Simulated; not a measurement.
Timings for LiAlSi2H3: HF and r²SCAN

LiAlSi2H3 has 7 atoms, and is taken here with a charge of −1 and with spin multiplicity 1. A run at the r²SCAN-D4/def2-SVPD level (108 basis functions) finished in 2.6 s, on 2 threads of an Arm Neoverse V1. Every run below took under ten seconds.

Neighbour distances: Si–Si 2.18 Å, Al–Si 2.43 Å, Li–Al 2.50 Å, Li–H 1.50 Å. No bond of normal length joins LiAlSi2H, H and H, which come within 2.10 Å. Single points, computed with an electronic-structure code. Each run used 2 threads of an Arm Neoverse V1.

Method     Basis                      Energy (hartree)  Wall time  Notes
r²SCAN-D4  def2-SVPD (108 functions)  −830.20427        2.6 s      no search from other starts
HF         STO-3G (35 functions)      −818.80403        0.46 s

No cost ratio is given, since the runs differ in settings.

The r²SCAN-D4/def2-SVPD run was launched with:
    dft run input.yaml --threads 2 --pin off --max-ram 4350MiB --events-out events.jsonl --progress --plain --runs-dir runs

Times are wall-clock times, each measured once on a shared host, where other jobs can slow it. The times of the program are those of a development build of December 2026. Unless noted, its times include a search for a lower state from other starts. The results hold for the settings shown, and need not be converged.
